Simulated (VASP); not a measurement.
# BaTlN at 2 levels of theory: results, times and hardware

The system is a crystal of composition BaTlN. A run at the r²SCAN level (6 atoms, 12×12×4 k mesh) needed 16 min in VASP, with 1 MPI rank on an Intel Xeon.

Cell: 6 atoms, space group P6_3mc, edges of 3.878, 3.878 and 11.815 Å, angles of 90°, 90° and 120°, 25.65 Å³ per atom. Single points with forces and stress, run with VASP 6.6.1. Settings: a 12×12×4 k mesh; no spin polarisation. Each run used 1 MPI rank on an Intel Xeon.
- PBE (plane waves to 600 eV with PAW (Ba_sv, N, Tl_d)): 5.5 min; gap 0.85 eV, pressure 1.0 GPa, largest force 0.229 eV/Å
- r²SCAN (plane waves to 660 eV with PAW (Ba_sv, N, Tl_d)): 16 min; gap 1.17 eV, pressure −0.1 GPa, largest force 0.342 eV/Å

No cost ratio is given, since the runs differ in settings. The time of r²SCAN includes a first step with PBE, which took 5.3 min.

Each step of the r²SCAN run was launched with `mpirun -np 1 vasp_std > vasp.out`.

Each time is the wall time of a single run on a host shared with other jobs, which makes it rough. Gaps are read on the k mesh, which can miss the band edges. The results hold for the settings shown, and need not be converged.
